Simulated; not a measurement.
# The cost of calculations on CH6BClFP

CH6BClFP has 11 atoms, and is taken here as neutral and with spin multiplicity 1. A geometry optimisation at the PBE0-D4/def2-SVP level (108 basis functions) finished in 34 s, on 2 threads of an Arm Neoverse V2. Every run below took under a minute.

Neighbour distances at the start include: B–Cl 1.77 Å, B–P 1.92 Å, B–C 1.56 Å, P–H 1.42 Å. No bond of normal length joins CH5BClP and HF, which come within 2.52 Å. Geometry optimisation, run with an electronic-structure code. Settings: def2-SVP (108 functions). PBE0-D4 took 34 s on 2 threads of an Arm Neoverse V2. Result: energy −967.17859 hartree, dipole 2.56 D.

Neighbour distances at the start include: B–Cl 1.78 Å, B–P 1.92 Å, B–C 1.56 Å, P–H 1.42 to 1.43 Å. No bond of normal length joins CH5BClP and HF, which come within 2.22 Å. Geometry optimisation, run with an electronic-structure code. Settings: def2-SVP (108 functions). B3LYP-D4 took 20 s on 4 threads of an Arm Neoverse V1. Result: energy −967.67964 hartree, dipole 1.40 D.

The PBE0-D4 run was launched with `dft run input.yaml --threads 2 --pin off --max-ram 3072MiB --backend cpu --events-out ev --progress --plain --runs-dir out`.

Each time is the wall time of a single run on a host shared with other jobs, which makes it rough. The times of the program are those of a development build of December 2026. Unless noted, its times include a search for a lower state from other starts. Results belong to these settings; their convergence is not shown here.
